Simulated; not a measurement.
# Timings for HfRu2Sn: PBE and r²SCAN

The system is a crystal of composition HfRu2Sn. A relaxation of cell and atoms at the r²SCAN level (4 atoms, 12×12×12 k mesh) finished in 2.6 min, on 1 thread of an Arm Neoverse V1. Every run below took under five minutes.

Starting cell: 4 atoms, space group Fm-3m, edges of 4.562 Å, angles of 60°, 16.79 Å³ per atom. Relaxations of cell and atoms, run with an electronic-structure code. Settings: a 12×12×12 k mesh; no spin polarisation. Hardware for each run: 1 thread of an Arm Neoverse V1.

| Method | Basis | Relaxed volume (Å³/atom) | Gap (eV) | Wall time |
| --- | --- | --- | --- | --- |
| PBE | PAW, 420 eV | 16.76 | none | 52 s |
| r²SCAN | PAW, 500 eV | 16.41 | none | 2.6 min |

No cost ratio is given, since the runs differ in settings.

The r²SCAN run was launched with `dft run input.yaml --threads 1 --pin off --max-ram 2560MiB --backend cpu --events-out ev --progress --plain --runs-dir out`.

Times are wall-clock times, each measured once on a shared host, where other jobs can slow it. The times of the program are those of a development build of December 2026. Results belong to these settings; their convergence is not shown here.
